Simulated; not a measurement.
The cost of calculations on C3H8S2Si

C3H8S2Si (SMILES C[CH]CS[SiH2][S]) has 14 atoms, and is taken here as neutral and with spin multiplicity 3, which need not be its ground state. A run at the CCSD(T)/def2-SVP level (136 basis functions) took 93 s, on 4 threads of an Arm Neoverse V1. Every run below took under five minutes.

Neighbour distances include: Si–S 2.09 to 2.16 Å, C–S 1.89 Å, C–C 1.47 to 1.48 Å, Si–H 1.49 Å. Single points, computed with an electronic-structure code. Settings: unrestricted. Each one ran with 4 threads of an Arm Neoverse V1.

Method   Basis                       Energy (hartree)  Correlation energy (hartree)  Wall time  Notes
MP2      def2-TZVPP (331 functions)  −1203.25320       −0.93638                      45 s       18 frozen orbitals
CCSD(T)  def2-SVP (136 functions)    −1202.65573       −0.84639                      93 s       18 frozen orbitals

No cost ratio is given, since the runs differ in settings.

The CCSD(T)/def2-SVP run was launched with:
    dft run input.yaml --threads 4 --pin off --max-ram 7830MiB --events-out events.jsonl --progress --plain --runs-dir runs

Each time is the wall time of a single run on a shared host, where other jobs can slow it. The times of the program are those of a development build of December 2026. Unless noted, its times include a search for a lower state from other starts. The results hold for the settings shown, and need not be converged.
